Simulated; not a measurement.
# C3H6InN: results and run times by method

C3H6InN (SMILES C=CC=[N][InH2]) has 11 atoms, and is taken here as neutral and with spin multiplicity 1. A run at the CCSD(T)/def2-TZVPP level (258 basis functions) finished in 4.6 min, on 4 threads of an Arm Neoverse V1.

Neighbour distances include: In–N 2.03 Å, C–N 1.25 Å, C–C 1.33 to 1.47 Å, In–H 1.71 Å. Single points, run with an electronic-structure code. Settings: core potential. Hardware for each run: 4 threads of an Arm Neoverse V1.

| Method | Basis | Energy (hartree) | Correlation energy (hartree) | HOMO–LUMO gap (eV) | Dipole (D) | Wall time | Notes |
| --- | --- | --- | --- | --- | --- | --- | --- |
| LDA | def2-TZVPP (258 functions) | −360.94332 | – | 2.80 | – | 1.5 s |  |
| BLYP-D4 | def2-TZVPP (258 functions) | −362.72221 | – | 2.92 | – | 2.6 s |  |
| B97M-V | def2-TZVPP (258 functions) | −362.81681 | – | 3.30 | – | 12 s |  |
| r²SCAN-D4 | def2-TZVPP (258 functions) | −362.78302 | – | 3.23 | 1.71 | 6.0 s | also forces |
| BHLYP-D4 | def2-TZVPP (258 functions) | −362.63478 | – | 6.65 | – | 3.9 s |  |
| HSE06-D4 | def2-TZVPP (258 functions) | −362.59579 | – | 4.14 | – | 3.8 s |  |
| PBE0-D4 | def2-TZVPP (258 functions) | −362.60739 | – | 4.89 | – | 3.5 s |  |
| B2PLYP | def2-TZVPP (258 functions) | −362.44886 | – | – | – | 8.0 s | 8 frozen orbitals |
| MP2 | def2-QZVPP (490 functions) | −361.96941 | −1.20409 | – | – | 28 s | 8 frozen orbitals |
| RPA@PBE | def2-TZVPP (258 functions) | −362.22497 | −1.53775 | – | – | 8.0 s | 8 frozen orbitals |
| CCSD(T) | def2-TZVPP (258 functions) | −361.79907 | −1.04301 | – | – | 4.6 min | 8 frozen orbitals |

On like hardware and at like settings, B2PLYP/def2-TZVPP took about 5.3 times as long as LDA/def2-TZVPP, RPA@PBE/def2-TZVPP about 5.3 times and CCSD(T)/def2-TZVPP about 180 times. No ratio to LDA/def2-TZVPP is drawn for r²SCAN-D4/def2-TZVPP or MP2/def2-QZVPP, since the runs differ in settings.

The CCSD(T)/def2-TZVPP run was launched with `dft run in.yaml --threads 4 --pin off --events-out ev --progress --plain --max-ram 10444MiB`.

Times are wall-clock times, each measured once on a shared host, where other jobs can slow it. The program was a development build of December 2026, and later builds may differ in speed. Unless noted, its times include a search for a lower state from other starts. The results hold for the settings shown, and need not be converged.
